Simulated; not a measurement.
# How long does PBE0 take for C3H7BrSi2?

C3H7BrSi2 (SMILES Br[SiH]1C=C[SiH2]C1) has 13 atoms, and is taken here as neutral and with spin multiplicity 3, which need not be its ground state. A run at the PBE0/def2-SVPD level (205 basis functions) finished in 12 s, on 4 threads of an Arm Neoverse V1. Every run below took under a minute.

Neighbour distances include: Si–Br 2.26 Å, Si–C 1.88 to 1.90 Å, C–C 1.35 Å, Si–H 1.49 Å. Single point, computed with an electronic-structure code. Settings: def2-SVPD (205 functions); unrestricted. PBE0 took 12 s on 4 threads of an Arm Neoverse V1. Result: energy −3270.32467 hartree.

Another geometry was used too. Neighbour distances include: Si–Br 2.24 Å, Si–C 1.88 to 1.91 Å, C–C 1.33 Å, Si–H 1.46 to 1.47 Å. Single point, computed with an electronic-structure code. Settings: def2-SVP (145 functions); unrestricted; no search from other starts. r²SCAN-D4 took 5.1 s on 4 threads of an Arm Neoverse V1. Result: energy −3270.86308 hartree.

The PBE0/def2-SVPD run was launched with `dft run input.yaml --threads 4 --pin off --max-ram 7830MiB --events-out events.jsonl --progress --plain --runs-dir runs`.

Times are wall-clock times, each measured once on a shared host, where other jobs can slow it. The times of the program are those of a development build of December 2026. Unless noted, its times include a search for a lower state from other starts. The results hold for the settings shown, and need not be converged.
